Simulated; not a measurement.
# The cost of calculations on MoSi127

The system is a supercell of composition MoSi127 with a charge of +2 per cell. A run at the HSE06 level (128 atoms, 1×1×1 shifted k mesh) needed 38 s, on one NVIDIA H100 GPU and 4 threads of an AMD EPYC 7R13 (Zen 3), building on an earlier run.

Cell: 128 atoms, edges of 15.471 Å, angles of 60°, 20.46 Å³ per atom. Single points with forces, run with an electronic-structure code. Settings: no spin polarisation. Hardware for each run: one NVIDIA H100 GPU and 4 threads of an AMD EPYC 7R13 (Zen 3).
- PBE (plane waves to 420 eV with PAW (an earlier set); 2×2×2 shifted mesh; started from an earlier run; also populations and analysis of states): 19 s; gap 0.07 eV, largest force 0.347 eV/Å
- r²SCAN (plane waves to 500 eV with PAW (an earlier set); 2×2×2 shifted mesh): 14 s; gap 0.12 eV, largest force 0.364 eV/Å
- HSE06 (plane waves to 420 eV with PAW (an earlier set); 1×1×1 shifted mesh; started from an earlier run; also populations and analysis of states): 38 s; gap 0.63 eV, largest force 0.385 eV/Å

No ratio to PBE is drawn for r²SCAN or HSE06, since the runs differ in settings.

Each time is the wall time of a single run on a host shared with other jobs, which makes it rough. Other jobs may have used the GPU too. The program was a development build of December 2026, and later builds may differ in speed. Gaps lie between the cell's highest filled and lowest empty level on the k mesh. Results belong to these settings; their convergence is not shown here.
